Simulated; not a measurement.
# How long does r²SCAN take for Ta5Ga3?

The system is a crystal of composition Ta5Ga3. A relaxation of cell and atoms at the r²SCAN level (16 atoms, 3×3×4 k mesh) finished in 1.8 min, on 4 threads of an Arm Neoverse V2. Every run below took under five minutes.

Starting cell: 16 atoms, space group P6_3/mcm, edges of 7.681, 7.681 and 5.280 Å, angles of 90°, 90° and 120°, 16.86 Å³ per atom. Relaxations of cell and atoms, run with an electronic-structure code. Settings: a 3×3×4 k mesh; no spin polarisation.
- PBE (plane waves to 420 eV with PAW): 3.1 min on 1 thread of an Intel Xeon at 2.7 GHz; relaxed volume 17.07 Å³/atom, no gap
- r²SCAN (plane waves to 500 eV with PAW): 1.8 min on 4 threads of an Arm Neoverse V2; relaxed volume 16.79 Å³/atom, no gap

No ratio is drawn from the two times, since the runs differ in hardware and settings.

The r²SCAN run was launched with `dft run input.yaml --threads 4 --pin off --max-ram 8192MiB --backend cpu --events-out ev --progress --plain --runs-dir out`.

Each time is the wall time of a single run on a shared host, where other jobs can slow it. The times of the program are those of a development build of December 2026. The results hold for the settings shown, and need not be converged.
